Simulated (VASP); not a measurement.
Timings for H21O10Cl: PBEsol and r²SCAN

The system is a disordered cell of composition H21O10Cl. A run at the r²SCAN level (32 atoms, 1×1×1 k mesh) finished in 3.5 min in VASP, with 1 MPI rank on an Intel Xeon 6975P-C (Granite Rapids). Every run below took under five minutes.

Cell: 32 atoms, edges of 7.054 Å, angles of 90°, 10.97 Å³ per atom. Single point with forces and stress, run with VASP 6.6.1. Settings: plane waves to 1000 eV with PAW (Cl, H_h, O_h); a 1×1×1 k mesh; no spin polarisation. PBEsol took 94 s with 1 MPI rank on an Intel Xeon 6975P-C (Granite Rapids). Result: gap 4.87 eV, pressure −0.7 GPa, largest force 0.322 eV/Å.

Cell: 32 atoms, edges of 7.054 Å, angles of 90°, 10.97 Å³ per atom. Its atoms' positions may differ from those above. Single point with forces and stress, run with VASP 6.6.1. Settings: plane waves to 910 eV with PAW (Cl, H_h, O_h); a 1×1×1 k mesh; no spin polarisation. r²SCAN took 3.5 min with 1 MPI rank on an Intel Xeon 6975P-C (Granite Rapids). Result: gap 5.00 eV, pressure −0.3 GPa, largest force 3.151 eV/Å.

The forces show that the atoms are well away from equilibrium. The time of r²SCAN includes a first step with PBE, which took 53 s.

Each step of the r²SCAN run was launched with:
    mpirun -np 1 vasp_gam > vasp.out

Times are wall-clock times, each measured once on a host shared with other jobs, which makes it rough. Gaps lie between the cell's highest filled and lowest empty level on the k mesh. The 1×1×1 mesh is coarse, and a denser one would cost more. The results hold for the settings shown, and need not be converged.
